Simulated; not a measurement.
# C5H7FGe at 3 levels of theory: results, times and hardware

C5H7FGe (SMILES FC1=C[CH2][GeH2][CH]=C1) has 14 atoms, and is taken here as neutral and with spin multiplicity 1. A run at the CCSD(T)/def2-SVP level (151 basis functions) took 50 s, on 4 threads of an Arm Neoverse V1. Every run below took under a minute.

Neighbour distances include: Ge–C 1.95 to 1.99 Å, C–F 1.36 Å, C–C 1.35 to 1.50 Å, Ge–H 1.55 Å. Single points, computed with an electronic-structure code. Each one ran with 4 threads of an Arm Neoverse V1.
- MP2 (def2-TZVPP, 332 functions; 15 frozen orbitals): 12 s; energy −2369.59069 hartree, correlation energy −1.30409 hartree
- CCSD(T) (def2-SVP, 151 functions; 15 frozen orbitals): 50 s; energy −2368.84530 hartree, correlation energy −1.15875 hartree

No ratio is drawn from the two times, since the runs differ in settings.

Another geometry was used too. Neighbour distances include: Ge–C 1.94 to 1.98 Å, C–F 1.36 Å, C–C 1.33 to 1.49 Å, Ge–H 1.50 to 1.51 Å. Single point, computed with an electronic-structure code. Settings: def2-SVP (151 functions); no search from other starts. r²SCAN-D4 took 2.3 s on 4 threads of an Arm Neoverse V1. Result: energy −2370.90138 hartree.

The CCSD(T)/def2-SVP run was launched with `dft run input.yaml --threads 4 --pin off --max-ram 7830MiB --events-out events.jsonl --progress --plain --runs-dir runs`.

Each time is the wall time of a single run on a shared host, where other jobs can slow it. The program was a development build of December 2026, and later builds may differ in speed. Unless noted, its times include a search for a lower state from other starts. Results belong to these settings; their convergence is not shown here.
